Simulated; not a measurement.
# C7H6MoO5S: results and run times by method

C7H6MoO5S (SMILES C[S+](C)[Mo-6]([C]#[O+])([C]#[O+])([C]#[O+])([C]#[O+])[C]#[O+]) has 20 atoms, and is taken here as neutral and with spin multiplicity 1. A run at the CCSD(T)/def2-TZVPP level (554 basis functions) finished in 85 s, on one NVIDIA H100 GPU and 11 threads of an AMD EPYC 7R13 (Zen 3). Every run below took under five minutes.

Neighbour distances include: Mo–S 2.56 Å, Mo–C 1.98 to 2.05 Å, C–S 1.80 Å, C–O 1.14 Å. Single points, run with an electronic-structure code. Settings: core potential. Each one ran with one NVIDIA H100 GPU and 11 threads of an AMD EPYC 7R13 (Zen 3).

| Method | Basis | Energy (hartree) | Correlation energy (hartree) | HOMO–LUMO gap (eV) | Dipole (D) | Wall time | Notes |
| --- | --- | --- | --- | --- | --- | --- | --- |
| LDA | def2-TZVPP (554 functions) | −1106.73016 | – | 2.88 | – | 2.1 s |  |
| revPBE-D4 | def2-TZVPP (554 functions) | −1113.21522 | – | 2.95 | – | 2.1 s |  |
| B97M-V | def2-TZVPP (554 functions) | −1113.12814 | – | 3.16 | – | 3.0 s |  |
| r²SCAN-D4 | def2-TZVPP (554 functions) | −1113.02274 | – | 3.17 | 5.55 | 2.6 s | also forces |
| HSE06-D4 | def2-TZVPP (554 functions) | −1112.42878 | – | 3.88 | – | 2.5 s |  |
| LC-ωPBE | def2-TZVPP (554 functions) | −1112.74396 | – | 8.75 | – | 2.5 s |  |
| PBE0-D4 | def2-TZVPP (554 functions) | −1112.46743 | – | 4.62 | – | 2.2 s |  |
| PBE-QIDH | def2-TZVPP (554 functions) | −1112.21480 | – | – | – | 3.6 s | 17 frozen orbitals |
| MP2 | def2-QZVPP (1015 functions) | −1111.64339 | −3.26584 | – | – | 6.0 s | 17 frozen orbitals |
| RPA@PBE | def2-TZVPP (554 functions) | −1112.65293 | −4.50957 | – | – | 4.3 s | 17 frozen orbitals |
| CCSD(T) | def2-TZVPP (554 functions) | −1111.47581 | −3.13923 | – | – | 85 s | 17 frozen orbitals |

No ratio to LDA/def2-TZVPP is drawn for the higher levels, because of different settings or a GPU on a shared host.

The CCSD(T)/def2-TZVPP run was launched with `dft run in.yaml --threads 11 --pin off --events-out ev --progress --plain --max-ram 120832MiB --backend cuda --devices 0, --max-vram 75GiB`.

Each time is the wall time of a single run on a host shared with other jobs, which makes it rough. The times of the program are those of a development build of December 2026. Unless noted, its times include a search for a lower state from other starts. Results belong to these settings; their convergence is not shown here.
